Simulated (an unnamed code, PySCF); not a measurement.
What LDA and CCSD(T) cost for C7H7

C7H7 (SMILES c1ccc[cH+]cc1) has 14 atoms, and is taken here with a charge of +1 and with spin multiplicity 1. A run at the CCSD(T)/def2-TZVPP level (315 basis functions) needed 19 min in the unnamed code, on 4 threads of an Arm Neoverse V2.

Neighbour distances: C–C 1.39 Å, C–H 1.09 Å. Single points, run with the unnamed code.

Method     Basis                       Energy (hartree)  Correlation energy (hartree)  HOMO–LUMO gap (eV)  Wall time  Hardware                                            Notes
LDA        def2-TZVPP (315 functions)  −268.23917        –                             4.28                1.8 s      4 threads, Arm Neoverse V2
BLYP-D4    def2-TZVPP (315 functions)  −270.67954        –                             4.27                3.3 s      4 threads, Arm Neoverse V2
B97M-V     def2-TZVPP (315 functions)  −270.78420        –                             4.61                13 s       4 threads, Arm Neoverse V2
r²SCAN-D4  def2-TZVPP (315 functions)  −270.60368        –                             4.60                7.0 s      4 threads, Arm Neoverse V2                          also forces
HSE06-D4   def2-TZVPP (315 functions)  −270.42453        –                             5.33                4.4 s      4 threads, Arm Neoverse V2
PBE0-D4    def2-TZVPP (315 functions)  −270.44061        –                             6.09                4.2 s      4 threads, Arm Neoverse V2
ωB97X-V    def2-TZVPP (315 functions)  −270.67793        –                             10.25               9.5 s      4 threads, Arm Neoverse V2
PBE-QIDH   def2-TZVPP (315 functions)  −270.37979        –                             –                   10 s       4 threads, Arm Neoverse V2                          7 frozen orbitals
MP2        def2-QZVPP (609 functions)  −270.14181        −1.14217                      –                   52 s       4 threads, Arm Neoverse V2                          7 frozen orbitals
RPA@PBE    def2-TZVPP (315 functions)  −270.66016        −1.73056                      –                   9.0 s      4 threads, Arm Neoverse V2                          7 frozen orbitals
CCSD(T)    def2-TZVPP (315 functions)  −270.15224        −1.16372                      –                   19 min     4 threads, Arm Neoverse V2                          7 frozen orbitals
BCCD(T)    cc-pVTZ-DK (308 functions)  −270.25289        −1.16916                      –                   9.5 s      1 × NVIDIA H100 + 2 threads, AMD EPYC 7R13 (Zen 3)  7 frozen orbitals; density fitting

With matching settings and hardware, PBE-QIDH/def2-TZVPP took about 5.6 times as long as LDA/def2-TZVPP, RPA@PBE/def2-TZVPP about 5.0 times and CCSD(T)/def2-TZVPP about 640 times. No ratio to LDA/def2-TZVPP is drawn for r²SCAN-D4/def2-TZVPP, MP2/def2-QZVPP or BCCD(T)/cc-pVTZ-DK, since the runs differ in hardware or settings.

Another geometry was used too. Neighbour distances: C–C 1.39 Å, C–H 1.08 Å. TDDFT calculations with polarisability, computed with PySCF 2.14.0 (with in-house routines). Settings: density fitting.

Method  Basis                      Lowest singlet excitation (eV)  HOMO–LUMO gap (eV)  Notes
KT3     6-31G* (112 functions)     4.83                            4.36                3 singlets; continuum solvent, acetonitrile
PBE0    def2-SVPD (196 functions)  4.98                            6.09                6 singlets and 2 triplets; also fields on a grid

The CCSD(T)/def2-TZVPP run was launched with:
    dft run in.yaml --threads 4 --pin off --events-out ev --progress --plain --max-ram 11315MiB

Times are wall-clock times, each measured once on a host shared with other jobs, which makes it rough. Other jobs may have used the GPU too. The unnamed code was a development build of December 2026, and later builds may differ in speed. Unless noted, its times include a search for a lower state from other starts. Results belong to these settings; their convergence is not shown here.
